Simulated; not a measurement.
# How long does HSE06 take for Al49N48?

The system is a supercell of composition Al49N48 with a charge of +2 per cell. A run at the HSE06 level (97 atoms, 1×1×1 shifted k mesh) finished in 12 min, on 7 threads of an Arm Neoverse V2.

Cell: 97 atoms, edges of 9.341, 10.787 and 9.967 Å, angles of 90°, 10.35 Å³ per atom. Single points with forces, populations and analysis of states, run with an electronic-structure code. Settings: a 1×1×1 shifted k mesh; spin-polarised; symmetry off.

| Method | Basis | Gap (eV) | Largest force (eV/Å) | Net moment (μB) | Wall time | Hardware |
| --- | --- | --- | --- | --- | --- | --- |
| LDA | PAW, 420 eV | 0.60 | 0.140 | 1.00 | 6.4 s | 1 × NVIDIA H100 + 4 threads, AMD EPYC 7R13 (Zen 3) |
| PBE | PAW, 420 eV | 0.95 | 0.064 | 1.00 | 6.4 s | 1 × NVIDIA H100 + 4 threads, AMD EPYC 7R13 (Zen 3) |
| r²SCAN | PAW, 500 eV | 1.67 | 0.274 | 1.00 | 12 s | 1 × NVIDIA H100 + 4 threads, AMD EPYC 7R13 (Zen 3) |
| HSE06 | PAW, 420 eV | 2.01 | 0.309 | 1.00 | 12 min | 7 threads, Arm Neoverse V2 |
| PBE0 | PAW, 420 eV | 2.75 | 0.317 | 1.00 | 60 s | 1 × NVIDIA H100 + 4 threads, AMD EPYC 7R13 (Zen 3) |

No ratio to PBE is drawn for r²SCAN, HSE06 or PBE0, because of different hardware or settings or searches for a lower state. From PBE to HSE06 the gap goes from 0.95 to 2.01 eV.

The PBE0 run was launched with `dft run in.yaml --threads 4 --pin off --max-ram 42750MiB --runs-dir r --events-out ev --progress --plain --backend cuda --devices 0, --max-vram 37GiB`.

Times are wall-clock times, each measured once on a shared host, where other jobs can slow it. Other jobs may have used the GPU too. The program was a development build of December 2026, and later builds may differ in speed. With spin, its times can include a search for a lower state. Gaps lie between the cell's highest filled and lowest empty level on the k mesh. Results belong to these settings; their convergence is not shown here.
